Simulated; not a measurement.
# Timings for C2H9NOSi: ωB97M-V and PBE-QIDH

C2H9NOSi has 14 atoms, and is taken here with a charge of +1 and with spin multiplicity 2. A run at the PBE-QIDH/def2-TZVPP level (292 basis functions) finished in 13 s, on 4 threads of an AMD EPYC 9R45 (Zen 5). Every run below took under a minute.

Neighbour distances include: Si–O 1.64 Å, C–O 1.44 Å, C–N 1.42 Å, C–C 1.51 Å. Single point, computed with an electronic-structure code. Settings: def2-TZVPP (292 functions); unrestricted. PBE-QIDH (9 frozen orbitals) took 13 s on 4 threads of an AMD EPYC 9R45 (Zen 5). Result: energy −500.37763 hartree.

Another geometry was used too. Neighbour distances include: Si–O 1.80 Å, C–N 1.28 Å, C–C 1.64 Å, Si–H 1.36 to 1.50 Å. No bond of normal length joins C2H5N, SiH3O and H, which come within 1.53 Å. The geometry need not be a minimum. Single point, computed with an electronic-structure code. Settings: STO-3G (38 functions); unrestricted. ωB97M-V took 2.5 s on 4 threads of an AMD EPYC 9R45 (Zen 5). Result: energy −494.31156 hartree.

The PBE-QIDH/def2-TZVPP run was launched with `dft run in.yaml --threads 4 --pin off --events-out ev --progress --plain --max-ram 10444MiB`.

Each time is the wall time of a single run on a host shared with other jobs, which makes it rough. The times of the program are those of a development build of December 2026. Unless noted, its times include a search for a lower state from other starts. Results belong to these settings; their convergence is not shown here.
